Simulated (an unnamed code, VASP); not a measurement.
# The cost of calculations on TiSi16O32

The system is a supercell of composition TiSi16O32. A run at the HSE06 level (49 atoms, 1×1×1 k mesh) needed 60 s in the unnamed code, on 8 threads of an AMD EPYC 7R43 (Zen 3), building on an earlier run.

Cell: 49 atoms, edges of 10.098 Å, angles of 119.6°, 119.6° and 90.7°, 14.95 Å³ per atom. Single points with forces, run with the unnamed code. Settings: a 1×1×1 k mesh; no spin polarisation. Each run used 8 threads of an AMD EPYC 7R43 (Zen 3).
- PBE (plane waves to 420 eV with PAW (an earlier set); started from an earlier run): 2.5 s; gap 0.63 eV, largest force 0.028 eV/Å
- r²SCAN (plane waves to 500 eV with PAW (an earlier set)): 7.4 s; gap 1.01 eV, largest force 0.531 eV/Å
- HSE06 (plane waves to 420 eV with PAW (an earlier set); started from an earlier run; also populations and analysis of states): 60 s; gap 2.43 eV, largest force 0.729 eV/Å

No ratio to PBE is drawn for r²SCAN or HSE06, since the runs differ in settings. From PBE to HSE06 the gap goes from 0.63 to 2.43 eV.

The cell is the same as above. Single points with forces and stress, computed with VASP 6.6.1. Settings: a 1×1×1 k mesh; no spin polarisation.
- PBE (plane waves to 520 eV with PAW (O, Si, Ti_sv)): gap 0.62 eV, pressure −0.9 GPa, largest force 0.093 eV/Å
- r²SCAN (plane waves to 580 eV with PAW (O, Si, Ti_sv); also fields on a grid): gap 1.01 eV, pressure −5.4 GPa, largest force 0.556 eV/Å
- HSE06 (plane waves to 520 eV with PAW (O, Si, Ti_sv); PRECFOCK = Fast): gap 2.43 eV, pressure −5.7 GPa, largest force 0.695 eV/Å

The gap is 1.81 eV wider with HSE06 than with PBE.

The HSE06 (unnamed code) run was launched with `dft run input.yaml --threads 8 --pin off --max-ram 18841MiB --backend cpu --events-out ev --progress --plain --runs-dir out`.

Times are wall-clock times, each measured once on a shared host, where other jobs can slow it. The unnamed code was a development build of December 2026, and later builds may differ in speed. Gaps lie between the cell's highest filled and lowest empty level on the k mesh. The 1×1×1 mesh is coarse, and a denser one would cost more. The results hold for the settings shown, and need not be converged.
